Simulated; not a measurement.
# Ti3RuO8 at 2 levels of theory: results, times and hardware

The system is a crystal of composition Ti3RuO8. A run at the r²SCAN level (12 atoms, 10×10×4 k mesh) needed 2.6 min, on 4 threads of an Arm Neoverse V1. Every run below took under five minutes.

Cell: 12 atoms, space group P-4m2, edges of 3.790, 3.790 and 9.914 Å, angles of 90°, 11.87 Å³ per atom. Single points with forces and stress, computed with an electronic-structure code. Settings: no spin polarisation. Hardware for each run: 4 threads of an Arm Neoverse V1.

| Method | Basis | k mesh | Gap (eV) | Pressure (GPa) | Largest force (eV/Å) | Wall time | Notes |
| --- | --- | --- | --- | --- | --- | --- | --- |
| PBE | PAW, 420 eV | 6×6×2 | none | 0.0 | 0.112 | 5.5 s |  |
| r²SCAN | PAW, 500 eV | 10×10×4 | none | −4.8 | 0.085 | 2.6 min | also bands on a path, DOS, populations and fields on a grid |

No cost ratio is given, since the runs differ in settings.

The r²SCAN run was launched with `dft run input.yaml --threads 4 --pin off --max-ram 8192MiB --backend cpu --events-out ev --progress --plain --runs-dir out`.

Each time is the wall time of a single run on a host shared with other jobs, which makes it rough. The program was a development build of December 2026, and later builds may differ in speed. Results belong to these settings; their convergence is not shown here.
